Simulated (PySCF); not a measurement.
# C7H11NdO2: results and run times by method

C7H11NdO2 has 21 atoms, and is taken here with a charge of +1 and with spin multiplicity 1. A run at the TPSSh level (211 basis functions) finished in 59 s in PySCF, on 4 threads of an Intel Xeon at 2.7 GHz, building on an earlier run.

Neighbour distances include: Nd–O 2.01 Å, Nd–C 2.63 to 3.41 Å, C–O 1.41 Å, C–C 1.41 to 1.43 Å. Single points with forces, computed with PySCF 2.14.0. Settings: Nd lcecp-2-SVP with ECP48, C def2-SVP, H def2-SVP, O def2-SVP (211 functions); density fitting; 2 f electrons in the core, outside the multiplicity; started from an earlier run. Hardware for each run: 4 threads of an Intel Xeon at 2.7 GHz.
- HF: 16 s; energy −460.25166 hartree, HOMO–LUMO gap 9.50 eV
- TPSSh: 59 s; energy −463.40434 hartree, HOMO–LUMO gap 3.44 eV

No ratio is drawn from the two times, because of a start from an earlier run.

The TPSSh run was launched with `OMP_NUM_THREADS=4 python run.py`.

Times are wall-clock times, each measured once on a shared host, where other jobs can slow it. Results belong to these settings; their convergence is not shown here.
